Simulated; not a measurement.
# Timings for CH6ClGaSi: HF and r²SCAN

CH6ClGaSi (SMILES C[SiH+][GaH2-][Cl]) has 10 atoms, and is taken here as neutral and with spin multiplicity 1. A run at the r²SCAN-D4/def2-SVP level (112 basis functions) needed 3.3 s, on 2 threads of an Intel Xeon Platinum 8259CL (Cascade Lake).

Neighbour distances include: Ga–Cl 2.10 Å, Ga–Si 2.54 Å, Si–C 1.91 Å, Ga–H 1.56 to 1.57 Å. Single points, run with an electronic-structure code. Each run used 2 threads of an Intel Xeon Platinum 8259CL (Cascade Lake).

| Method | Basis | Energy (hartree) | HOMO–LUMO gap (eV) | Wall time | Notes |
| --- | --- | --- | --- | --- | --- |
| r²SCAN-D4 | def2-SVP (112 functions) | −2715.64759 | 2.00 | 3.3 s | no search from other starts |
| HF | STO-3G (47 functions) | −2681.98665 | – | 0.46 s |  |

No cost ratio is given, since the runs differ in settings.

The r²SCAN-D4/def2-SVP run was launched with `dft run input.yaml --threads 2 --pin off --max-ram 4350MiB --events-out events.jsonl --progress --plain --runs-dir runs`.

Times are wall-clock times, each measured once on a shared host, where other jobs can slow it. The times of the program are those of a development build of December 2026. Unless noted, its times include a search for a lower state from other starts. Results belong to these settings; their convergence is not shown here.
